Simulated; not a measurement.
# ZnN2H3SF at 2 levels of theory: results, times and hardware

ZnN2H3SF has 8 atoms, and is taken here as neutral and with spin multiplicity 1. A run at the r²SCAN-D4/def2-SVP level (106 basis functions) finished in 2.4 s, on 2 threads of an Arm Neoverse V1. Every run below took under ten seconds.

Neighbour distances include: Zn–F 1.75 Å, Zn–N 2.02 Å, N–S 1.51 to 1.57 Å, Zn–H 1.45 Å. Single points, run with an electronic-structure code. Each one ran with 2 threads of an Arm Neoverse V1.

| Method | Basis | Energy (hartree) | Wall time | Notes |
| --- | --- | --- | --- | --- |
| r²SCAN-D4 | def2-SVP (106 functions) | −2387.99867 | 2.4 s | no search from other starts |
| HF | STO-3G (45 functions) | −2357.40407 | 2.7 s |  |

No cost ratio is given, since the runs differ in settings.

The r²SCAN-D4/def2-SVP run was launched with `dft run input.yaml --threads 2 --pin off --max-ram 4350MiB --events-out events.jsonl --progress --plain --runs-dir runs`.

Times are wall-clock times, each measured once on a shared host, where other jobs can slow it. The times of the program are those of a development build of December 2026. Unless noted, its times include a search for a lower state from other starts. The results hold for the settings shown, and need not be converged.
